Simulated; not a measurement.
# C3H8Ga at 3 levels of theory: results, times and hardware

C3H8Ga (SMILES C[CH](C)[GaH+]) has 12 atoms, and is taken here with a charge of +1 and with spin multiplicity 1. A run at the CCSD(T)/def2-SVP level (114 basis functions) took 12 s, on 2 threads of an Intel Xeon at 2.7 GHz.

Neighbour distances: Ga–C 1.97 Å, C–C 1.54 Å, Ga–H 1.57 Å, C–H 1.11 to 1.12 Å. Single points, computed with an electronic-structure code. Hardware for each run: 2 threads of an Intel Xeon at 2.7 GHz.
- PBE0 (def2-TZVPD, 237 functions; also forces): 9.0 s; energy −2043.34266 hartree, HOMO–LUMO gap 6.11 eV
- MP2 (def2-TZVPP, 253 functions; 12 frozen orbitals): 7.5 s; energy −2042.02400 hartree, correlation energy −0.73286 hartree
- CCSD(T) (def2-SVP, 114 functions; 12 frozen orbitals): 12 s; energy −2041.60471 hartree, correlation energy −0.69045 hartree

No ratio to PBE0/def2-TZVPD is drawn for MP2/def2-TZVPP or CCSD(T)/def2-SVP, since the runs differ in settings.

The CCSD(T)/def2-SVP run was launched with `dft run input.yaml --threads 2 --pin off --max-ram 4350MiB --events-out events.jsonl --progress --plain --runs-dir runs`.

Times are wall-clock times, each measured once on a host shared with other jobs, which makes it rough. The program was a development build of December 2026, and later builds may differ in speed. Unless noted, its times include a search for a lower state from other starts. The results hold for the settings shown, and need not be converged.
